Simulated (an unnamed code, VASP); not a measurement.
# Timings for YbH2O2Cl: r²SCAN

The system is a crystal of composition YbH2O2Cl. A run at the r²SCAN level (12 atoms, 3×5×3 k mesh) needed 3.3 min in the unnamed code, on 1 thread of an Arm Neoverse V1, building on an earlier run.

Cell: 12 atoms, space group P2_1/m, edges of 6.110, 3.520 and 6.462 Å, angles of 90°, 105.8° and 90°, 11.14 Å³ per atom. Single point with forces, stress, bands on a path, DOS, Bader charges, populations and fields on a grid, computed with the unnamed code. Settings: plane waves to 500 eV with PAW; a 3×5×3 k mesh; no spin polarisation; started from an earlier run. r²SCAN took 3.3 min on 1 thread of an Arm Neoverse V1. Result: no gap, pressure 4.5 GPa, largest force 0.378 eV/Å.

Another cell: 12 atoms, space group P2_1/m, edges of 6.124, 3.498 and 6.489 Å, angles of 90°, 105.4° and 90°, 11.17 Å³ per atom. Single point with forces and stress, run with VASP 6.6.1. Settings: plane waves to 600 eV with PAW (Cl, H, O, Yb); a 3×5×3 k mesh; no spin polarisation; PBE with 1 MPI rank on an AMD EPYC 7R13 (Zen 3). Result: no gap, pressure 8.0 GPa, largest force 0.468 eV/Å.

The r²SCAN run was launched with `dft run input.yaml --threads 1 --pin off --max-ram 2560MiB --backend cpu --events-out ev --progress --plain --runs-dir out`.

Times are wall-clock times, each measured once on a shared host, where other jobs can slow it. The times of the unnamed code are those of a development build of December 2026. Results belong to these settings; their convergence is not shown here.
